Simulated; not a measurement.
C2H6CrO2S2 at 8 levels of theory: results, times and hardware

C2H6CrO2S2 has 13 atoms, and is taken here as neutral and with spin multiplicity 1. A run at the CCSD(T)/def2-SVP level (153 basis functions) took 59 s, on 4 threads of an Intel Xeon 6975P-C (Granite Rapids), building on an earlier run.

Neighbour distances: Cr–S 2.20 Å, Cr–O 1.56 to 1.57 Å, C–S 1.83 Å, C–H 1.11 Å. Single points, run with an electronic-structure code. Settings: no search from other starts; started from an earlier run. Each run used 4 threads of an Intel Xeon 6975P-C (Granite Rapids).

Method     Basis                      Energy (hartree)  Correlation energy (hartree)  HOMO–LUMO gap (eV)  Dipole (D)  Wall time  Notes
PBE-D4     def2-TZVP (279 functions)  −2070.58584       –                             1.76                4.30        4.5 s      also forces
revPBE-D4  def2-TZVP (279 functions)  −2071.12489       –                             1.78                –           3.2 s
r²SCAN-D4  def2-TZVP (279 functions)  −2071.17904       –                             1.91                –           6.5 s
HF         def2-TZVP (279 functions)  −2067.18914       –                             9.48                –           15 s
PBE0-D4    def2-TZVP (279 functions)  −2070.56689       –                             3.40                –           7.0 s
ωB97X-V    def2-TZVP (279 functions)  −2070.94807       –                             7.44                –           13 s
MP2        def2-TZVP (279 functions)  −2069.24892       −2.05977                      –                   –           44 s       19 frozen orbitals
CCSD(T)    def2-SVP (153 functions)   −2068.10135       −1.63986                      –                   –           59 s       19 frozen orbitals

No ratio to PBE-D4/def2-TZVP is drawn for the higher levels, since the runs differ in settings.

The CCSD(T)/def2-SVP run was launched with:
    dft run in.yaml --threads 4 --pin off --events-out ev --progress --plain --max-ram 4787MiB

Times are wall-clock times, each measured once on a shared host, where other jobs can slow it. The times of the program are those of a development build of December 2026. Results belong to these settings; their convergence is not shown here.
